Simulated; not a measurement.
How long does r²SCAN take for BSi3H9S?

BSi3H9S (SMILES B[SiH](S)[SiH2][SiH3]) has 14 atoms, and is taken here as neutral and with spin multiplicity 1. A run at the r²SCAN-D4/def2-SVP level (131 basis functions) took 1.5 s, on 2 threads of an Intel Xeon 6975P-C (Granite Rapids). Every run below took under ten seconds.

Neighbour distances include: Si–S 2.19 Å, Si–Si 2.32 to 2.35 Å, B–Si 1.93 Å, S–H 1.32 Å. Single points, run with an electronic-structure code. Hardware for each run: 2 threads of an Intel Xeon 6975P-C (Granite Rapids).

Method     Basis                     Energy (hartree)  HOMO–LUMO gap (eV)  Wall time  Notes
r²SCAN-D4  def2-SVP (131 functions)  −1296.36161       2.48                1.5 s      no search from other starts
HF         STO-3G (50 functions)     −1279.61816       –                   0.20 s

No ratio is drawn from the two times, since the runs differ in settings.

The r²SCAN-D4/def2-SVP run was launched with:
    dft run input.yaml --threads 2 --pin off --max-ram 5220MiB --events-out events.jsonl --progress --plain --runs-dir runs

Times are wall-clock times, each measured once on a shared host, where other jobs can slow it. The program was a development build of December 2026, and later builds may differ in speed. Unless noted, its times include a search for a lower state from other starts. Results belong to these settings; their convergence is not shown here.
